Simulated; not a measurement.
# What PBE and r²SCAN cost for Rb2Pb2O3

The system is a crystal of composition Rb2Pb2O3. A run at the r²SCAN level (14 atoms, 4×4×4 k mesh) needed 26 s, on 1 thread of an Intel Xeon 6975P-C (Granite Rapids). Every run below took under a minute.

Cell: 14 atoms, space group I2_13, edges of 7.590 Å, angles of 109.5°, 24.04 Å³ per atom. Single points with forces and stress, computed with an electronic-structure code. Settings: a 4×4×4 k mesh; no spin polarisation.
- PBE (plane waves to 420 eV with PAW): 23 s on 1 thread of an Arm Neoverse V1; gap 1.85 eV, pressure 2.0 GPa, largest force 0.261 eV/Å
- r²SCAN (plane waves to 500 eV with PAW; also populations and field gradients): 26 s on 1 thread of an Intel Xeon 6975P-C (Granite Rapids); gap 2.17 eV, pressure −0.3 GPa, largest force 0.106 eV/Å

No ratio is drawn from the two times, since the runs differ in hardware and settings.

The r²SCAN run was launched with `dft run input.yaml --threads 1 --pin off --max-ram 2560MiB --backend cpu --events-out ev --progress --plain --runs-dir out`.

Times are wall-clock times, each measured once on a shared host, where other jobs can slow it. The program was a development build of December 2026, and later builds may differ in speed. Gaps are read on the k mesh, which can miss the band edges. Results belong to these settings; their convergence is not shown here.
